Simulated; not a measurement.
# C2H7ClFHfNS: results and run times by method

C2H7ClFHfNS has 14 atoms, and is taken here with a charge of +1 and with spin multiplicity 2. A run at the CCSD(T)/def2-TZVPP level (362 basis functions) finished in 4.1 min, on one NVIDIA H100 GPU and 2 threads of an AMD EPYC 7R13 (Zen 3). Every run below took under five minutes.

Neighbour distances include: Hf–Cl 2.36 Å, Hf–S 2.46 Å, Hf–F 1.90 Å, Hf–N 1.99 Å. Single points, computed with an electronic-structure code. Settings: unrestricted; core potential. Hardware for each run: one NVIDIA H100 GPU and 2 threads of an AMD EPYC 7R13 (Zen 3).

| Method | Basis | Energy (hartree) | Correlation energy (hartree) | Wall time | Notes |
| --- | --- | --- | --- | --- | --- |
| PBE-D4 | def2-TZVPP (362 functions) | −1140.89764 | – | 8.0 s |  |
| r²SCAN-D4 | def2-TZVPP (362 functions) | −1141.34548 | – | 9.0 s |  |
| B3LYP-D4 | def2-TZVPP (362 functions) | −1141.56078 | – | 6.5 s |  |
| PBE0-D4 | def2-TZVPP (362 functions) | −1140.93523 | – | 7.5 s |  |
| ωB97M-V | def2-TZVPP (362 functions) | −1141.26549 | – | 8.5 s |  |
| B2PLYP | def2-TZVPP (362 functions) | −1140.95239 | – | 9.0 s | 14 frozen orbitals |
| MP2 | def2-QZVPP (659 functions) | −1139.92774 | −1.59029 | 18 s | 14 frozen orbitals |
| CCSD(T) | def2-TZVPP (362 functions) | −1139.87732 | −1.57576 | 4.1 min | 14 frozen orbitals |

No ratio to PBE-D4/def2-TZVPP is drawn for the higher levels, because of different settings or searches for a lower state.

The CCSD(T)/def2-TZVPP run was launched with `dft run in.yaml --threads 2 --pin off --events-out ev --progress --plain --max-ram 22528MiB --backend cuda --devices 0, --max-vram 18GiB`.

Each time is the wall time of a single run on a host shared with other jobs, which makes it rough. Other jobs may have used the GPU too. The program was a development build of December 2026, and later builds may differ in speed. Unless noted, its times include a search for a lower state from other starts. Results belong to these settings; their convergence is not shown here.
